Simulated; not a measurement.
# What PBE and PBE0 cost for C10H16CuN2O2

C10H16CuN2O2 has 31 atoms, and is taken here with a charge of −1 and with spin multiplicity 1. A run at the PBE0-D4/def2-TZVP level (575 basis functions) needed 5.5 s, on one NVIDIA H100 GPU and 2 threads of an AMD EPYC 7R13 (Zen 3). Every run below took under ten seconds.

Neighbour distances include: Cu–O 1.97 Å, Cu–N 1.95 Å, C–O 1.28 Å, C–N 1.33 Å. Single points, run with an electronic-structure code. Settings: def2-TZVP (575 functions); no search from other starts; density fitting. Hardware for each run: one NVIDIA H100 GPU and 2 threads of an AMD EPYC 7R13 (Zen 3).

| Method | Energy (hartree) | HOMO–LUMO gap (eV) | Wall time | Notes |
| --- | --- | --- | --- | --- |
| PBE-D4 | −2290.50818 | 0.01 | 5.5 s | started from an earlier run |
| HF | −2285.80086 | 8.94 | 4.0 s | started from an earlier run |
| PBE0-D4 | −2290.52487 | 2.24 | 5.5 s |  |

No ratio to PBE-D4 is drawn for PBE0-D4, since the runs differ in settings. The highest filled level lies above zero in at least one run, where the extra charge is then held only by the finite basis.

The PBE0-D4 run was launched with `dft run in.yaml --threads 2 --pin off --events-out ev --progress --plain --max-ram 32768MiB --backend cuda --devices 0, --max-vram 18GiB`.

Times are wall-clock times, each measured once on a host shared with other jobs, which makes it rough. Other jobs may have used the GPU too. The program was a development build of December 2026, and later builds may differ in speed. The results hold for the settings shown, and need not be converged.
